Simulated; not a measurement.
# C3H6BrGaO: results and run times by method

C3H6BrGaO has 12 atoms, and is taken here as neutral and with spin multiplicity 1. A run at the r²SCAN-D4/def2-SVP level (150 basis functions) finished in 7.8 s, on 2 threads of an Intel Xeon at 2.5 GHz (Skylake/Cascade Lake). Every run below took under ten seconds.

Neighbour distances include: Ga–Br 2.67 Å, C–Br 2.00 Å, Ga–C 2.04 to 2.08 Å, C–O 1.20 Å. Single points, computed with an electronic-structure code. Hardware for each run: 2 threads of an Intel Xeon at 2.5 GHz (Skylake/Cascade Lake).

| Method | Basis | Energy (hartree) | HOMO–LUMO gap (eV) | Wall time | Notes |
| --- | --- | --- | --- | --- | --- |
| r²SCAN-D4 | def2-SVP (150 functions) | −4691.30469 | 2.82 | 7.8 s | no search from other starts |
| HF | STO-3G (62 functions) | −4635.05506 | – | 2.5 s |  |

No ratio is drawn from the two times, since the runs differ in settings.

The r²SCAN-D4/def2-SVP run was launched with `dft run input.yaml --threads 2 --pin off --max-ram 5220MiB --events-out events.jsonl --progress --plain --runs-dir runs`.

Each time is the wall time of a single run on a shared host, where other jobs can slow it. The times of the program are those of a development build of December 2026. Unless noted, its times include a search for a lower state from other starts. Results belong to these settings; their convergence is not shown here.
